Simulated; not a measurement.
# Timings for Sn2SiH2ClF: HF and r²SCAN

Sn2SiH2ClF has 7 atoms, and is taken here as neutral and with spin multiplicity 1. A run at the r²SCAN-D4/def2-SVP level (112 basis functions) needed 1.5 s, on 2 threads of an Intel Xeon 6975P-C (Granite Rapids). Every run below took under ten seconds.

Neighbour distances include: Sn–Cl 2.59 to 2.62 Å, Sn–Si 2.67 to 2.72 Å, Sn–F 2.08 Å, Sn–H 1.82 Å. Single points, run with an electronic-structure code. Each run used 2 threads of an Intel Xeon 6975P-C (Granite Rapids).
- r²SCAN-D4 (def2-SVP, 112 functions; no search from other starts; core potential): 1.5 s; energy −1279.13556 hartree, HOMO–LUMO gap 1.17 eV
- HF (STO-3G, 79 functions): 1.1 s; energy −12765.96808 hartree

No cost ratio is given, since the runs differ in settings.

The r²SCAN-D4/def2-SVP run was launched with `dft run input.yaml --threads 2 --pin off --max-ram 4350MiB --events-out events.jsonl --progress --plain --runs-dir runs`.

Each time is the wall time of a single run on a host shared with other jobs, which makes it rough. The times of the program are those of a development build of December 2026. Unless noted, its times include a search for a lower state from other starts. The results hold for the settings shown, and need not be converged.
